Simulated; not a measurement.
CH6BFGe at 2 levels of theory: results, times and hardware

CH6BFGe (SMILES FB[CH2][GeH3]) has 10 atoms, and is taken here as neutral and with spin multiplicity 3, which need not be its ground state. A run at the PBE0/def2-TZVPD level (222 basis functions) needed 31 s, on 2 threads of an Intel Xeon at 2.5 GHz (Skylake/Cascade Lake).

Neighbour distances include: Ge–C 1.98 Å, B–F 1.33 Å, B–C 1.55 Å, Ge–H 1.54 Å. Single point, computed with an electronic-structure code. Settings: def2-TZVPD (222 functions); unrestricted. PBE0 took 31 s on 2 threads of an Intel Xeon at 2.5 GHz (Skylake/Cascade Lake). Result: energy −2242.87422 hartree.

Another geometry was used too. Neighbour distances include: Ge–C 1.99 Å, B–F 1.32 Å, B–C 1.55 Å, Ge–H 1.49 to 1.50 Å. Single point, computed with an electronic-structure code. Settings: def2-SVP (104 functions); unrestricted; no search from other starts. r²SCAN-D4 took 9.1 s on 2 threads of an Intel Xeon at 2.5 GHz (Skylake/Cascade Lake). Result: energy −2242.77521 hartree.

The PBE0/def2-TZVPD run was launched with:
    dft run input.yaml --threads 2 --pin off --max-ram 4350MiB --events-out events.jsonl --progress --plain --runs-dir runs

Each time is the wall time of a single run on a shared host, where other jobs can slow it. The times of the program are those of a development build of December 2026. Unless noted, its times include a search for a lower state from other starts. The results hold for the settings shown, and need not be converged.
